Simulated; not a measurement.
# Timings for CHLiOZn: HF and r²SCAN

CHLiOZn has 5 atoms, and is taken here as neutral and with spin multiplicity 1. A run at the r²SCAN-D4/def2-SVP level (73 basis functions) needed 4.5 s, on 1 thread of an Arm Neoverse N1. Every run below took under ten seconds.

Neighbour distances include: Zn–C 2.23 Å, Li–Zn 2.61 Å, C–O 1.15 Å, Li–O 1.88 Å. Single points, computed with an electronic-structure code. Each one ran with 1 thread of an Arm Neoverse N1.

| Method | Basis | Energy (hartree) | Wall time | Notes |
| --- | --- | --- | --- | --- |
| r²SCAN-D4 | def2-SVP (73 functions) | −1900.32000 | 4.5 s | no search from other starts |
| HF | STO-3G (34 functions) | −1876.34275 | 1.6 s |  |

No cost ratio is given, since the runs differ in settings.

The r²SCAN-D4/def2-SVP run was launched with `dft run input.yaml --threads 1 --pin off --max-ram 2610MiB --events-out events.jsonl --progress --plain --runs-dir runs`.

Times are wall-clock times, each measured once on a host shared with other jobs, which makes it rough. The times of the program are those of a development build of December 2026. Unless noted, its times include a search for a lower state from other starts. The results hold for the settings shown, and need not be converged.
